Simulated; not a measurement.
# What PBE and CCSD(T) cost for C8La

C8La has 9 atoms, and is taken here as neutral and with spin multiplicity 2. A run at the CCSD(T)/def2-SVP level (144 basis functions) needed 3.2 min, on 4 threads of an Arm Neoverse V2, building on an earlier run. Every run below took under five minutes.

Neighbour distances: La–C 2.24 to 3.52 Å, C–C 1.26 to 1.31 Å. Single points, computed with an electronic-structure code. Settings: unrestricted; no search from other starts; core potential; started from an earlier run. Each run used 4 threads of an Arm Neoverse V2.

| Method | Basis | Energy (hartree) | Correlation energy (hartree) | Dipole (D) | Wall time | Notes |
| --- | --- | --- | --- | --- | --- | --- |
| PBE-D4 | def2-TZVP (288 functions) | −335.85862 | – | 21.54 | 21 s | also forces |
| r²SCAN-D4 | def2-TZVP (288 functions) | −336.03890 | – | – | 2.6 min |  |
| BHLYP-D4 | def2-TZVP (288 functions) | −335.90701 | – | – | 56 s |  |
| HSE06-D4 | def2-TZVP (288 functions) | −335.79521 | – | – | 74 s |  |
| PBE0-D4 | def2-TZVP (288 functions) | −335.80838 | – | – | 81 s |  |
| CCSD(T) | def2-SVP (144 functions) | −334.68585 | −1.17782 | – | 3.2 min | 8 frozen orbitals |

No ratio to PBE-D4/def2-TZVP is drawn for the higher levels, since the runs differ in settings. ⟨S²⟩ of the unrestricted determinant reaches 2.57, against 0.75 for a pure spin state. The T1 diagnostic reaches 0.068, so coupled cluster is less dependable here than usual.

The CCSD(T)/def2-SVP run was launched with `dft run in.yaml --threads 4 --pin off --events-out ev --progress --plain --max-ram 4787MiB`.

Each time is the wall time of a single run on a host shared with other jobs, which makes it rough. The times of the program are those of a development build of December 2026. Results belong to these settings; their convergence is not shown here.
